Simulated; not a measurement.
InSn2: results and run times by method

InSn2 has 3 atoms, and is taken here as neutral and with spin multiplicity 2. A run at the CCSD(T)/def2-SVP level (78 basis functions) needed 12 s, on 4 threads of an Arm Neoverse N1, building on an earlier run. Every run below took under a minute.

Neighbour distances: Sn–Sn 2.73 Å, In–Sn 2.90 to 3.42 Å. Single points, computed with an electronic-structure code. Settings: unrestricted; no search from other starts; core potential; started from an earlier run. Each run used 4 threads of an Arm Neoverse N1.

Method        Basis                      Energy (hartree)  Correlation energy (hartree)  Wall time  Notes
BLYP-D4       def2-TZVP (150 functions)  −618.66220        –                             5.5 s
PBE-D4        def2-TZVP (150 functions)  −618.79192        –                             6.0 s
r²SCAN-D4     def2-TZVP (150 functions)  −619.00829        –                             26 s
CAM-B3LYP-D4  def2-TZVP (150 functions)  −618.70850        –                             22 s
HSE06-D4      def2-TZVP (150 functions)  −618.78978        –                             18 s
LC-ωPBE       def2-TZVP (150 functions)  −618.81618        –                             32 s
B2PLYP        def2-TZVP (150 functions)  −618.14775        –                             22 s       12 frozen orbitals
MP2           def2-TZVP (150 functions)  −616.80620        −0.84400                      7.5 s      12 frozen orbitals
RPA@PBE       def2-TZVP (150 functions)  −617.09201        −1.19783                      11 s       12 frozen orbitals
CCSD(T)       def2-SVP (78 functions)    −616.22261        −0.27595                      12 s       12 frozen orbitals

No ratio to PBE-D4/def2-TZVP is drawn for the higher levels, because of different settings or a start from an earlier run. ⟨S²⟩ of the unrestricted determinant reaches 2.23, against 0.75 for a pure spin state. The T1 diagnostic reaches 0.058, so coupled cluster is less dependable here than usual.

The CCSD(T)/def2-SVP run was launched with:
    dft run in.yaml --threads 4 --pin off --events-out ev --progress --plain --max-ram 3916MiB

Each time is the wall time of a single run on a host shared with other jobs, which makes it rough. The program was a development build of December 2026, and later builds may differ in speed. The results hold for the settings shown, and need not be converged.
